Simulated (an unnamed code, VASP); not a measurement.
# LiCuO2: results and run times by method

The system is a crystal of composition LiCuO2. A relaxation of cell and atoms at the r²SCAN level (8 atoms, 9×9×2 k mesh) finished in 12 min in the unnamed code, on 2 threads of an Arm Neoverse V1, building on an earlier run.

Starting cell: 8 atoms, space group P6_3/mmc, edges of 2.698, 2.698 and 10.633 Å, angles of 90°, 90° and 120°, 8.38 Å³ per atom. Relaxation of cell and atoms, computed with the unnamed code. Further output: DOS, Bader charges, populations and fields on a grid. Settings: plane waves to 500 eV with PAW; a 9×9×2 k mesh; spin-polarised; started from an earlier run. r²SCAN took 12 min on 2 threads of an Arm Neoverse V1. Result: relaxed volume 8.65 Å³/atom, no gap, net moment 4.00 μB.

Another cell: 16 atoms, space group P6_3/mmc, edges of 2.880, 5.760 and 10.312 Å, angles of 90°, 90° and 60°, 9.26 Å³ per atom. Single point with forces, stress, populations and fields on a grid, computed with VASP 6.6.1. Settings: plane waves to 750 eV with PAW (Cu, Li_sv, O); an 8×4×2 k mesh; spin-polarised; PBE+U (U = 2.36 eV on Cu). Result: no gap, pressure −3.3 GPa, largest force 0.098 eV/Å, net moment 7.97 μB.

The r²SCAN run was launched with `dft run input.yaml --threads 2 --pin off --max-ram 4096MiB --backend cpu --events-out ev --progress --plain --runs-dir out`.

Times are wall-clock times, each measured once on a host shared with other jobs, which makes it rough. The unnamed code was a development build of December 2026, and later builds may differ in speed. Results belong to these settings; their convergence is not shown here.
